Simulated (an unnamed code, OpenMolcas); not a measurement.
# C7H8: results and run times by method

C7H8 has 15 atoms, and is taken here with a charge of −1 and with spin multiplicity 2. A run at the B2GP-PLYP/ANO-RCC-VTZP level (322 basis functions) finished in 38 s in the unnamed code, on one NVIDIA H100 GPU and 2 threads of an AMD EPYC 7R13 (Zen 3).

Neighbour distances: C–C 1.34 to 1.50 Å, C–H 1.09 to 1.10 Å. Single point with forces, computed with the unnamed code. Settings: ANO-RCC-VTZP (322 functions); unrestricted. B2GP-PLYP (7 frozen orbitals) took 38 s on one NVIDIA H100 GPU and 2 threads of an AMD EPYC 7R13 (Zen 3). Result: energy −271.38387 hartree.

Another geometry was used too. Neighbour distances: C–C 1.34 to 1.50 Å, C–H 1.08 to 1.09 Å. Single point with forces, computed with OpenMolcas 26.06. Settings: ANO-S-VDZP (138 functions); unrestricted; PW6B95. Result: energy −271.85998 hartree.

The highest filled level lies above zero in at least one run, where the extra charge is then held only by the finite basis.

The B2GP-PLYP/ANO-RCC-VTZP run was launched with `dft run in.yaml --threads 2 --pin off --events-out ev --progress --plain --max-ram 32768MiB --backend cuda --devices 0, --max-vram 18GiB`.

Times are wall-clock times, each measured once on a shared host, where other jobs can slow it. Other jobs may have used the GPU too. The unnamed code was a development build of December 2026, and later builds may differ in speed. Unless noted, its times include a search for a lower state from other starts. Results belong to these settings; their convergence is not shown here.
